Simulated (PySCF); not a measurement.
How long does PBE0 take for C2H9At?

C2H9At has 12 atoms, and is taken here as neutral and with spin multiplicity 1. A run at the PBE0 level (99 basis functions) finished in 4.5 s in PySCF, on 2 threads of an Intel Xeon 6975P-C (Granite Rapids), building on an earlier run. Every run below took under ten seconds.

Neighbour distances: C–At 2.46 Å, At–H 1.76 to 1.97 Å, C–H 1.10 Å. Single points with forces, run with PySCF 2.14.0. Settings: At def2-SVP with ECP60, C def2-SVP, H def2-SVP (99 functions); density fitting; started from an earlier run. Each one ran with 2 threads of an Intel Xeon 6975P-C (Granite Rapids).

Method     Energy (hartree)  HOMO–LUMO gap (eV)  Dipole (D)  Wall time
revPBE     −343.81115        2.08                0.66        5.2 s
M06-L      −343.87072        2.56                0.81        8.6 s
CAM-B3LYP  −343.65002        5.64                0.69        5.4 s
PBE0       −343.64053        3.66                0.61        4.5 s

No ratio to revPBE is drawn for M06-L, CAM-B3LYP or PBE0, because of a start from an earlier run.

The PBE0 run was launched with:
    OMP_NUM_THREADS=2 python run.py

Each time is the wall time of a single run on a host shared with other jobs, which makes it rough. The results hold for the settings shown, and need not be converged.
